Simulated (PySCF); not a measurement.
# The cost of calculations on TaH6S

TaH6S has 8 atoms, and is taken here with a charge of +1 and with spin multiplicity 1. A run at the B3LYP level (80 basis functions) needed 3.2 s in PySCF, on 2 threads of an Arm Neoverse V1, building on an earlier run. Every run below took under ten seconds.

Neighbour distances: Ta–S 2.50 Å, Ta–H 1.74 to 1.76 Å, S–H 1.37 to 1.38 Å. Single points with forces, run with PySCF 2.14.0. Settings: Ta def2-SVP with ECP60, H def2-SVP, S def2-SVP (80 functions); density fitting; started from an earlier run. Each one ran with 2 threads of an Arm Neoverse V1.

| Method | Energy (hartree) | HOMO–LUMO gap (eV) | Wall time |
| --- | --- | --- | --- |
| PBE | −458.15203 | 2.72 | 3.3 s |
| r²SCAN | −458.30270 | 3.23 | 5.0 s |
| B3LYP | −458.35269 | 4.58 | 3.2 s |
| TPSSh | −458.33374 | 3.92 | 4.8 s |

No ratio to PBE is drawn for r²SCAN, B3LYP or TPSSh, because of a start from an earlier run.

The B3LYP run was launched with `OMP_NUM_THREADS=2 python run.py`.

Times are wall-clock times, each measured once on a host shared with other jobs, which makes it rough. Results belong to these settings; their convergence is not shown here.
